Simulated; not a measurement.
Timings for Ga2F3: PBE, CCSD(T) and more

Ga2F3 has 5 atoms, and is taken here as neutral and with spin multiplicity 2. A run at the CCSD(T)/def2-SVP level (106 basis functions) finished in 28 s, on 4 threads of an Arm Neoverse V2, building on an earlier run. Every run below took under a minute.

Neighbour distances: Ga–Ga 2.78 Å, Ga–F 1.92 to 2.14 Å. Single points, run with an electronic-structure code. Settings: unrestricted; no search from other starts. Each one ran with 4 threads of an Arm Neoverse V2.

Method     Basis                      Energy (hartree)  Correlation energy (hartree)  Dipole (D)  Wall time  Notes
PBE-D4     def2-TZVP (189 functions)  −4148.66860       –                             0.65        3.2 s      started from an earlier run; also forces
B97M-V     def2-TZVP (189 functions)  −4148.67233       –                             –           12 s       started from an earlier run
r²SCAN-D4  def2-TZVP (189 functions)  −4149.38375       –                             –           7.0 s      started from an earlier run
HF         STO-3G (51 functions)      −4096.10407       –                             –           2.5 s
PBE0-D4    def2-TZVP (189 functions)  −4148.72927       –                             –           5.0 s      started from an earlier run
ωB97X-V    def2-TZVP (189 functions)  −4149.05544       –                             –           12 s       started from an earlier run
B2PLYP     def2-TZVP (189 functions)  −4148.64051       –                             –           7.0 s      21 frozen orbitals; started from an earlier run
MP2        def2-TZVP (189 functions)  −4146.26583       −1.16742                      –           4.7 s      21 frozen orbitals; started from an earlier run
CCSD(T)    def2-SVP (106 functions)   −4145.18994       −0.96226                      –           28 s       21 frozen orbitals; started from an earlier run

No ratio to PBE-D4/def2-TZVP is drawn for the higher levels, since the runs differ in settings. ⟨S²⟩ of the unrestricted determinant reaches 1.76, against 0.75 for a pure spin state.

The CCSD(T)/def2-SVP run was launched with:
    dft run in.yaml --threads 4 --pin off --events-out ev --progress --plain --max-ram 4787MiB

Times are wall-clock times, each measured once on a shared host, where other jobs can slow it. The program was a development build of December 2026, and later builds may differ in speed. Results belong to these settings; their convergence is not shown here.
